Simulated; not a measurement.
# What PBE and r²SCAN cost for Ti2CuSb3

The system is a crystal of composition Ti2CuSb3. A run at the r²SCAN level (6 atoms, 10×8×4 k mesh) needed 2.4 min, on 1 thread of an Arm Neoverse V1. Every run below took under ten minutes.

Cell: 6 atoms, space group Pmm2, edges of 3.045, 3.928 and 10.892 Å, angles of 90°, 21.71 Å³ per atom. Single points with forces and stress, computed with an electronic-structure code. Settings: a 10×8×4 k mesh; no spin polarisation. Hardware for each run: 1 thread of an Arm Neoverse V1.
- PBE (plane waves to 420 eV with PAW; also bands on a path, DOS, Bader charges, populations and fields on a grid): 5.2 min; no gap, pressure 0.0 GPa, largest force 0.006 eV/Å
- r²SCAN (plane waves to 500 eV with PAW): 2.4 min; no gap, pressure −1.5 GPa, largest force 0.216 eV/Å

No ratio is drawn from the two times, since the runs differ in settings.

The r²SCAN run was launched with `dft run input.yaml --threads 1 --pin off --max-ram 2560MiB --backend cpu --events-out ev --progress --plain --runs-dir out`.

Times are wall-clock times, each measured once on a shared host, where other jobs can slow it. The times of the program are those of a development build of December 2026. The results hold for the settings shown, and need not be converged.
